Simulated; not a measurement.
# GeSiNH7O: results and run times by method

GeSiNH7O has 11 atoms, and is taken here as neutral and with spin multiplicity 1. A geometry optimisation at the r²SCAN/def2-SVP level (113 basis functions) took 36 s, on 2 threads of an Arm Neoverse V1. Every run below took under a minute.

Neighbour distances at the start include: Ge–Si 2.84 Å, Ge–O 1.87 Å, Si–O 1.72 Å, Si–N 1.72 Å. Geometry optimisations, computed with an electronic-structure code. Settings: def2-SVP (113 functions).

| Method | Energy (hartree) | Dipole (D) | Wall time | Hardware |
| --- | --- | --- | --- | --- |
| PBE-D4 | −2499.67910 | 0.87 | 8.0 s | 4 threads, Arm Neoverse V2 |
| r²SCAN | −2500.19969 | 0.92 | 36 s | 2 threads, Arm Neoverse V1 |

No ratio is drawn from the two times, since the runs differ in hardware and settings.

The r²SCAN run was launched with `dft run input.yaml --threads 2 --pin off --max-ram 3072MiB --backend cpu --events-out ev --progress --plain --runs-dir out`.

Times are wall-clock times, each measured once on a shared host, where other jobs can slow it. The program was a development build of December 2026, and later builds may differ in speed. Unless noted, its times include a search for a lower state from other starts. Results belong to these settings; their convergence is not shown here.
